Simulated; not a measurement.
# How long does PBE0 take for C4H7ClGeO?

C4H7ClGeO has 14 atoms, and is taken here as neutral and with spin multiplicity 3, which need not be its ground state. A run at the PBE0/def2-SVPD level (224 basis functions) needed 19 s, on 4 threads of an Arm Neoverse V1. Every run below took under a minute.

Neighbour distances include: Ge–O 1.91 Å, Ge–C 1.94 to 2.30 Å, C–Cl 1.82 Å, C–O 1.36 Å. Single point, run with an electronic-structure code. Settings: def2-SVPD (224 functions); unrestricted. PBE0 took 19 s on 4 threads of an Arm Neoverse V1. Result: energy −2767.66049 hartree.

Another geometry was used too. Neighbour distances include: Ge–O 1.95 Å, Ge–C 1.95 to 2.36 Å, C–Cl 1.78 Å, C–O 1.35 Å. Single point, computed with an electronic-structure code. Settings: def2-SVP (155 functions); unrestricted; no search from other starts. r²SCAN-D4 took 5.4 s on 4 threads of an Arm Neoverse V1. Result: energy −2768.15258 hartree.

The PBE0/def2-SVPD run was launched with `dft run input.yaml --threads 4 --pin off --max-ram 7830MiB --events-out events.jsonl --progress --plain --runs-dir runs`.

Times are wall-clock times, each measured once on a shared host, where other jobs can slow it. The program was a development build of December 2026, and later builds may differ in speed. Unless noted, its times include a search for a lower state from other starts. The results hold for the settings shown, and need not be converged.
